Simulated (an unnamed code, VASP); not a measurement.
# The cost of calculations on NbTe

The system is a crystal of composition NbTe. A relaxation of cell and atoms at the B3LYP level (2 atoms, 4×4×4 k mesh) took 55 min in VASP, with 1 MPI rank on an AMD EPYC (Zen 5).

Starting cell: 2 atoms, space group P-6m2, edges of 3.703, 3.703 and 3.694 Å, angles of 90°, 90° and 120°, 21.93 Å³ per atom. Relaxations of cell and atoms, computed with VASP 6.6.1. Settings: no spin polarisation.

| Method | Basis | k mesh | Relaxed volume (Å³/atom) | Gap (eV) | Wall time | Hardware |
| --- | --- | --- | --- | --- | --- | --- |
| PBE-D3(BJ) | PAW (Nb_sv, Te), 600 eV | 8×8×6 | 20.85 | none | 86 s | 1 MPI rank, Intel Xeon Platinum 8559C (Emerald Rapids) |
| r²SCAN | PAW (Nb_sv, Te), 600 eV | 8×8×7 | 21.64 | none | 3.0 min | 1 MPI rank, Intel Xeon 6975P-C (Granite Rapids) |
| HF | PAW (Nb_sv, Te), 590 eV | 4×4×4 | 21.26 | none | 18 min | 8 MPI ranks, Intel Xeon Platinum 8375C (Ice Lake) |
| B3LYP | PAW (Nb_sv, Te), 600 eV | 4×4×4 | 22.31 | none | 55 min | 1 MPI rank, AMD EPYC (Zen 5) |
| PBE0 | PAW (Nb_sv, Te), 600 eV | 4×4×4 | 20.99 | none | 52 min | 1 MPI rank, Intel Xeon |

No ratio to PBE-D3(BJ) is drawn for r²SCAN, B3LYP or PBE0, since the runs differ in hardware and settings. The time of HF includes a first relaxation with PBE, which took 32 s. The times of B3LYP and PBE0 include a first step with PBE, which took 9.0 s and 7.3 s.

The cell is the same as at the start above. Single points with forces and stress, computed with the unnamed code. Settings: no spin polarisation.

| Method | Basis | k mesh | Gap (eV) | Pressure (GPa) | Notes |
| --- | --- | --- | --- | --- | --- |
| PBE | PAW, 420 eV | 8×8×7 | none | −0.6 | also bands on a path, fields on a grid and band characters |
| r²SCAN | PAW, 500 eV | 8×8×7 | none | −1.5 | also bands on a path |
| HF | PAW, 420 eV | 4×4×4 | – | −0.3 | also fields on a grid |
| PBEsol0 | PAW, 420 eV | 4×4×4 | none | −8.4 | also fields on a grid |

No ratio to PBE is drawn for r²SCAN or PBEsol0, since the runs differ in hardware or settings.

Each step of the B3LYP run was launched with `mpirun -np 1 vasp_std > vasp.out`.

Times are wall-clock times, each measured once on a shared host, where other jobs can slow it. The 4×4×4 mesh is coarse, and a denser one would cost more. The results hold for the settings shown, and need not be converged.
